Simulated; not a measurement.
The cost of calculations on C6H4FN

C6H4FN (SMILES C#CC1=NCC(F)=C1) has 12 atoms, and is taken here as neutral and with spin multiplicity 1. A run at the r²SCAN-D4/def2-SVP level (132 basis functions) finished in 1.6 s, on 4 threads of an Arm Neoverse V1. Every run below took under ten seconds.

Neighbour distances: C–F 1.33 Å, C–N 1.29 to 1.43 Å, C–C 1.20 to 1.50 Å, C–H 1.05 to 1.09 Å. Single points, computed with an electronic-structure code. Hardware for each run: 4 threads of an Arm Neoverse V1.

Method     Basis                     Energy (hartree)  Wall time  Notes
r²SCAN-D4  def2-SVP (132 functions)  −385.02790        1.6 s      no search from other starts
HF         STO-3G (44 functions)     −378.39615        0.18 s

No ratio is drawn from the two times, since the runs differ in settings.

The r²SCAN-D4/def2-SVP run was launched with:
    dft run input.yaml --threads 4 --pin off --max-ram 7830MiB --events-out events.jsonl --progress --plain --runs-dir runs

Times are wall-clock times, each measured once on a shared host, where other jobs can slow it. The program was a development build of December 2026, and later builds may differ in speed. Unless noted, its times include a search for a lower state from other starts. Results belong to these settings; their convergence is not shown here.
